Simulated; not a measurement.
# How long does PBE0 take for C2FO?

C2FO (SMILES [O-]C#CF) has 4 atoms, and is taken here with a charge of −1 and with spin multiplicity 3, which need not be its ground state. A run at the PBE0/def2-TZVPD level (154 basis functions) finished in 23 s, on 1 thread of an Intel Xeon at 2.5 GHz (Skylake/Cascade Lake). Every run below took under a minute.

Neighbour distances: C–F 1.40 Å, C–O 1.22 Å, C–C 1.29 Å. Single point, computed with an electronic-structure code. Settings: def2-TZVPD (154 functions); unrestricted. PBE0 took 23 s on 1 thread of an Intel Xeon at 2.5 GHz (Skylake/Cascade Lake). Result: energy −250.97749 hartree.

Another geometry was used too. Neighbour distances: C–F 1.39 Å, C–O 1.23 Å, C–C 1.24 Å. Single point, run with an electronic-structure code. Settings: def2-SVPD (86 functions); unrestricted; no search from other starts. r²SCAN-D4 took 12 s on 1 thread of an Intel Xeon at 2.5 GHz (Skylake/Cascade Lake). Result: energy −250.82175 hartree.

The PBE0/def2-TZVPD run was launched with `dft run input.yaml --threads 1 --pin off --max-ram 2610MiB --events-out events.jsonl --progress --plain --runs-dir runs`.

Times are wall-clock times, each measured once on a shared host, where other jobs can slow it. The program was a development build of December 2026, and later builds may differ in speed. Unless noted, its times include a search for a lower state from other starts. The results hold for the settings shown, and need not be converged.
